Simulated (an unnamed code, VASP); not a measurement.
# What G₀W₀@PBE cost for BiTeI

The system is a crystal of composition BiTeI. A run at the G₀W₀@PBE level (3 atoms, 6×6×4 k mesh) finished in 4.6 min in the unnamed code, on one NVIDIA H100 GPU and 4 threads of an AMD EPYC 7R13 (Zen 3).

Cell: 3 atoms, space group P3m1, edges of 4.339, 4.339 and 6.854 Å, angles of 90°, 90° and 120°, 37.25 Å³ per atom. Single points with fields on a grid and analysis of states, computed with the unnamed code.

| Method | Basis | k mesh | Gap (eV) | Wall time | Hardware | Notes |
| --- | --- | --- | --- | --- | --- | --- |
| LDA | PAW, 420 eV | 10×10×6 | 1.08 | 3.4 s | 8 threads, Intel Xeon Platinum 8488C (Sapphire Rapids) | no spin polarisation |
| r²SCAN | PAW, 500 eV | 10×10×6 | 1.43 | 4.5 s | 8 threads, Intel Xeon 6975P-C (Granite Rapids) | no spin polarisation |
| HSE06+SOC | fully relativistic PAW, 420 eV | 6×6×3 | 0.81 | 22 min | 8 threads, Intel Xeon Platinum 8259CL (Cascade Lake) | noncollinear spin |
| PBE0+SOC | fully relativistic PAW, 420 eV | 6×6×3 | 1.29 | 24 min | 8 threads, Arm Neoverse V1 | noncollinear spin |

No ratio to LDA is drawn for r²SCAN, HSE06+SOC or PBE0+SOC, since the runs differ in hardware and settings.

Another cell: 3 atoms, space group P3m1, edges of 4.359, 4.359 and 6.993 Å, angles of 90°, 90° and 120°, 38.36 Å³ per atom. Single points, run with the unnamed code. Settings: plane waves to 420 eV with PAW; a 6×6×4 k mesh; no spin polarisation. Each one ran with one NVIDIA H100 GPU and 4 threads of an AMD EPYC 7R13 (Zen 3).

| Method | Gap (eV) | Wall time | Notes |
| --- | --- | --- | --- |
| G₀W₀@HSE06 | 1.96 | 5.5 min | 852 empty bands; screening to 220 eV; contour deformation |
| G₀W₀@PBE | 1.73 | 4.6 min | 852 empty bands; screening to 220 eV; contour deformation |
| G₀W₀@PBE0 | 2.11 | 5.8 min | 852 empty bands; screening to 220 eV; contour deformation |

No ratio to G₀W₀@HSE06 is drawn for G₀W₀@PBE or G₀W₀@PBE0, because of a GPU on a shared host. The 1.96 eV of G₀W₀@HSE06 is a quasiparticle gap; its starting point has 1.72 eV.

Cell: 3 atoms, space group P3m1, edges of 4.339, 4.339 and 6.854 Å, angles of 90°, 90° and 120°, 37.25 Å³ per atom. Single points, run with VASP 6.6.1. Settings: plane waves to 400 eV with PAW (Bi_d, I, Te); no spin polarisation.

| Method | k mesh | Gap (eV) | Pressure (GPa) | Largest force (eV/Å) | Hardware | Notes |
| --- | --- | --- | --- | --- | --- | --- |
| PBE | 10×10×6 | 1.15 | 1.3 | 0.122 | 1 MPI rank, AMD EPYC 9R45 (Zen 5) | also forces and stress |
| TB-mBJ | 10×10×6 | 1.48 | – | – | 1 MPI rank, Intel Xeon Platinum 8488C (Sapphire Rapids) |  |
| HSE06 | 4×4×2 | 1.57 | 0.0 | 0.519 | 1 MPI rank, Intel Xeon Platinum 8488C (Sapphire Rapids) | PRECFOCK = Fast; also forces and stress |

The gap is 0.33 eV wider with TB-mBJ than with PBE. TB-mBJ and HSE06 include a first step with PBE.

Each step of the HSE06 run was launched with `mpirun -np 1 vasp_std > vasp.out`.

Each time is the wall time of a single run on a shared host, where other jobs can slow it. Other jobs may have used the GPU too. The unnamed code was a development build of December 2026, and later builds may differ in speed. With spin, its times can include a search for a lower state. Gaps are read on the k mesh, which can miss the band edges. Results belong to these settings; their convergence is not shown here.
